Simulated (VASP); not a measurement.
# Timings for KCo3N: PBE and r²SCAN

The system is a periodic cell of composition KCo3N. A run at the r²SCAN level (5 atoms, 2×2×2 shifted k mesh) finished in 7.8 min in VASP, with 1 MPI rank on an AMD EPYC (Zen 3). Every run below took under ten minutes.

Cell: 5 atoms, space group P1, edges of 3.994, 3.848 and 3.920 Å, angles of 89.2°, 89.1° and 87.8°, 12.04 Å³ per atom. Single points with forces, stress and populations, run with VASP 6.6.1. Settings: a 2×2×2 shifted k mesh; spin-polarised.
- PBE (plane waves to 600 eV with PAW (Co, K_sv, N)): 39 s with 1 MPI rank on an Intel Xeon Platinum 8559C (Emerald Rapids); gap 0.38 eV, pressure 17.7 GPa, largest force 12.093 eV/Å, net moment 0.78 μB
- r²SCAN (plane waves to 660 eV with PAW (Co, K_sv, N); also fields on a grid): 7.8 min with 1 MPI rank on an AMD EPYC (Zen 3); gap 0.36 eV, pressure 17.2 GPa, largest force 12.017 eV/Å, net moment 1.35 μB

No ratio is drawn from the two times, since the runs differ in hardware and settings. The forces show that the atoms are well away from equilibrium. The time of r²SCAN includes a first step with PBE, which took 53 s.

Each step of the r²SCAN run was launched with `mpirun -np 1 vasp_std > vasp.out`.

Times are wall-clock times, each measured once on a host shared with other jobs, which makes it rough. Gaps are read on the k mesh, which can miss the band edges. The 2×2×2 mesh is coarse, and a denser one would cost more. Results belong to these settings; their convergence is not shown here.
